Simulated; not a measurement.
# How long does CCSDT(Q) take for BSi?

BSi has 2 atoms, and is taken here as neutral and with spin multiplicity 4, which need not be its ground state. A run at the CCSDT(Q)/cc-pVTZ level (64 basis functions) took 38 s, on 1 thread of an Arm Neoverse V1. Every run below took under five minutes.

Neighbour distances: B–Si 1.92 Å. Single points, computed with an electronic-structure code.

| Method | Basis | Energy (hartree) | Correlation energy (hartree) | Wall time | Hardware | Notes |
| --- | --- | --- | --- | --- | --- | --- |
| LDA | cc-pVTZ (64 functions) | −312.71514 | – | 0.51 s | 1 thread, Arm Neoverse V1 | unrestricted |
| PBE | cc-pVTZ (64 functions) | −313.97332 | – | 1.0 s | 1 thread, Arm Neoverse V1 | unrestricted |
| B97M-V | cc-pVTZ (64 functions) | −314.10114 | – | 3.3 s | 1 thread, Arm Neoverse V1 | unrestricted |
| r²SCAN | cc-pVTZ (64 functions) | −314.11839 | – | 2.4 s | 1 thread, Arm Neoverse V1 | unrestricted |
| HF | cc-pVTZ (64 functions) | −313.47440 | – | 1.0 s | 1 thread, Arm Neoverse V1 | unrestricted |
| B3LYP | cc-pVTZ (64 functions) | −314.18008 | – | 0.96 s | 1 thread, Arm Neoverse V1 | unrestricted |
| PBE0 | cc-pVTZ (64 functions) | −314.00169 | – | 1.0 s | 1 thread, Arm Neoverse V1 | unrestricted |
| ωB97M-V | cc-pVTZ (64 functions) | −314.12925 | – | 3.7 s | 1 thread, Arm Neoverse V1 | unrestricted |
| B2PLYP | cc-pVTZ (64 functions) | −314.01203 | – | 1.6 s | 1 thread, Arm Neoverse V1 | 6 frozen orbitals; unrestricted |
| MP2 | 6-31G (22 functions) | −313.48232 | −0.06624 | 0.30 s | 1 thread, Arm Neoverse V1 | 6 frozen orbitals; restricted open-shell |
| RPA@PBE | cc-pVTZ (64 functions) | −313.74959 | −0.29313 | 1.2 s | 1 thread, Arm Neoverse V1 | 6 frozen orbitals; unrestricted |
| CCSD(T) | cc-pVTZ (64 functions) | −313.64563 | −0.17122 | 3.1 s | 1 thread, Arm Neoverse V1 | 6 frozen orbitals; unrestricted |
| CCSD(T) | def2-QZVPP (127 functions) | −313.65731 | −0.17828 | 11 s | 1 × NVIDIA H100 + 2 threads, AMD EPYC 7R13 (Zen 3) | 6 frozen orbitals; unrestricted |
| CCSDT(Q) | cc-pVTZ (64 functions) | −313.64852 | −0.17412 | 38 s | 1 thread, Arm Neoverse V1 | 6 frozen orbitals; unrestricted |
| CCSDTQ | 6-31G (22 functions) | −313.51031 | −0.09310 | 8.5 s | 1 thread, Arm Neoverse V2 | 6 frozen orbitals; unrestricted |
| full CI | cc-pVDZ (32 functions) | −313.61231 | – | 3.1 min | 1 thread, Intel Xeon Platinum 8175M (Skylake) | 6 frozen orbitals; restricted open-shell |

No ratio to PBE/cc-pVTZ is drawn for the higher levels, because of different hardware or settings or searches for a lower state. CCSDT(Q)/cc-pVTZ lies 2.89 millihartree below CCSD(T)/cc-pVTZ. The T1 diagnostic reaches 0.049, so coupled cluster is less dependable here than usual.

The CCSDT(Q)/cc-pVTZ run was launched with `dft run in.yaml --threads 1 --pin off --events-out ev --progress --plain --max-ram 2393MiB`.

Each time is the wall time of a single run on a shared host, where other jobs can slow it. Other jobs may have used the GPU too. The program was a development build of December 2026, and later builds may differ in speed. Unless noted, its times include a search for a lower state from other starts. The results hold for the settings shown, and need not be converged.
